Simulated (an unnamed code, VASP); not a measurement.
# Timings for InSb2N3: r²SCAN

The system is a crystal of composition InSb2N3. A relaxation of cell and atoms at the r²SCAN+rVV10 level (6 atoms, 6×6×6 k mesh) took 83 min in VASP, with 1 MPI rank on an Intel Xeon.

Starting cell: 6 atoms, space group Cmmm, edges of 5.415, 5.415 and 3.752 Å, angles of 90°, 90° and 113.1°, 16.86 Å³ per atom. Relaxation of cell and atoms, computed with VASP 6.6.1. Settings: plane waves to 660 eV with PAW (In_d, N, Sb); a 6×6×6 k mesh; no spin polarisation. r²SCAN+rVV10 took 83 min with 1 MPI rank on an Intel Xeon. Result: relaxed volume 16.84 Å³/atom, no gap.

The time of r²SCAN+rVV10 includes a first relaxation with PBE, which took 18 min.

Starting cell: 12 atoms, space group P1, edges of 5.470, 5.349 and 7.485 Å, angles of 90°, 89.9° and 112.9°, 16.81 Å³ per atom. Relaxation of cell and atoms, computed with the unnamed code. Settings: plane waves to 420 eV with PAW; a 4×4×2 k mesh; no spin polarisation; PBEsol. Result: relaxed volume 18.78 Å³/atom, gap 0.42 eV.

Each step of the r²SCAN+rVV10 run was launched with `mpirun -np 1 vasp_std > vasp.out`.

Each time is the wall time of a single run on a shared host, where other jobs can slow it. The unnamed code was a development build of December 2026. Gaps are read on the k mesh, which can miss the band edges. Results belong to these settings; their convergence is not shown here.
